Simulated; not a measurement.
# What PBEsol and HSE06 cost for KBa8Hf7O24

The system is a supercell of composition KBa8Hf7O24 with a charge of −1 per cell. A run at the HSE06 level (40 atoms, 1×1×1 shifted k mesh) finished in 23 s, on one NVIDIA GB200 GPU and 8 threads of an Arm Neoverse V2. Every run below took under five minutes.

Cell: 40 atoms, edges of 8.315 Å, angles of 90°, 14.37 Å³ per atom. Single point with forces, populations and analysis of states, computed with an electronic-structure code. Settings: plane waves to 420 eV with PAW; a 1×1×1 shifted k mesh; spin-polarised; symmetry off. HSE06 took 23 s on one NVIDIA GB200 GPU and 8 threads of an Arm Neoverse V2. Result: gap 0.56 eV, largest force 0.160 eV/Å, net moment 2.00 μB.

At one k point in this cell, the results of HSE06 may be off.

Starting cell: 40 atoms, edges of 8.315 Å, angles of 90°, 14.37 Å³ per atom. Its atoms' positions may differ from those above. Relaxation of the atoms, computed with an electronic-structure code. Further output: populations. Settings: plane waves to 420 eV with PAW; a 1×1×1 shifted k mesh; no spin polarisation; symmetry off. PBEsol took 89 s on 7 threads of an Arm Neoverse V2. Result: gap 0.07 eV.

The HSE06 run was launched with `dft run in.yaml --threads 8 --pin off --max-ram 118750MiB --runs-dir r --events-out ev --progress --plain --backend cuda --devices 0, --max-vram 170GiB`.

Each time is the wall time of a single run on a shared host, where other jobs can slow it. Other jobs may have used the GPU too. The times of the program are those of a development build of December 2026. With spin, its times can include a search for a lower state. Gaps lie between the cell's highest filled and lowest empty level on the k mesh. The 1×1×1 mesh is coarse, and a denser one would cost more. Results belong to these settings; their convergence is not shown here.
